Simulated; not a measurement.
# The cost of calculations on C2STe

C2STe (SMILES S=C=C=[Te]) has 4 atoms, and is taken here as neutral and with spin multiplicity 3, which need not be its ground state. A run at the CCSD(T)/def2-TZVPP level (154 basis functions) took 3.2 min, on 1 thread of an Intel Xeon at 2.5 GHz (Skylake/Cascade Lake).

Neighbour distances: C–Te 1.93 Å, C–S 1.58 Å, C–C 1.28 Å. Single points, computed with an electronic-structure code. Settings: unrestricted; core potential. Each one ran with 1 thread of an Intel Xeon at 2.5 GHz (Skylake/Cascade Lake).

| Method | Basis | Energy (hartree) | Correlation energy (hartree) | Dipole (D) | Wall time | Notes |
| --- | --- | --- | --- | --- | --- | --- |
| PBE0 | def2-TZVPD (179 functions) | −742.17084 | – | 1.64 | 36 s | also forces |
| CCSD(T) | def2-TZVPP (154 functions) | −741.15854 | −0.92691 | – | 3.2 min | 11 frozen orbitals |

No ratio is drawn from the two times, since the runs differ in settings.

The CCSD(T)/def2-TZVPP run was launched with `dft run input.yaml --threads 1 --pin off --max-ram 2610MiB --events-out events.jsonl --progress --plain --runs-dir runs`.

Each time is the wall time of a single run on a shared host, where other jobs can slow it. The program was a development build of December 2026, and later builds may differ in speed. Unless noted, its times include a search for a lower state from other starts. Results belong to these settings; their convergence is not shown here.
